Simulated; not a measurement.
The cost of calculations on Co5O4

Co5O4 has 9 atoms, and is taken here with a charge of +1 and with spin multiplicity 3, which need not be its ground state. A run at the PBE0-D4/def2-TZVP level (349 basis functions) finished in 6.6 min, on 4 threads of an Arm Neoverse V2, building on an earlier run. Every run below took under ten minutes.

Neighbour distances: Co–Co 2.41 to 2.59 Å, Co–O 1.72 to 1.86 Å. Single points, computed with an electronic-structure code. Settings: unrestricted; no search from other starts. Each run used 4 threads of an Arm Neoverse V2.

Method     Basis                      Energy (hartree)  Wall time  Notes
LDA        def2-TZVP (349 functions)  −7200.17822       56 s       started from an earlier run
PBE-D4     def2-TZVP (349 functions)  −7213.51402       86 s       started from an earlier run
r²SCAN-D4  def2-TZVP (349 functions)  −7214.72877       5.1 min    started from an earlier run
HF         STO-3G (110 functions)     −7127.08990       43 s
BHLYP-D4   def2-TZVP (349 functions)  −7214.40160       7.7 min    started from an earlier run
PBE0-D4    def2-TZVP (349 functions)  −7213.36244       6.6 min    started from an earlier run

No ratio to PBE-D4/def2-TZVP is drawn for r²SCAN-D4/def2-TZVP, BHLYP-D4/def2-TZVP or PBE0-D4/def2-TZVP, because of a start from an earlier run. ⟨S²⟩ of the unrestricted determinant reaches 12.76, against 2.00 for a pure spin state.

The PBE0-D4/def2-TZVP run was launched with:
    dft run in.yaml --threads 4 --pin off --events-out ev --progress --plain --max-ram 6963MiB

Each time is the wall time of a single run on a shared host, where other jobs can slow it. The program was a development build of December 2026, and later builds may differ in speed. The results hold for the settings shown, and need not be converged.
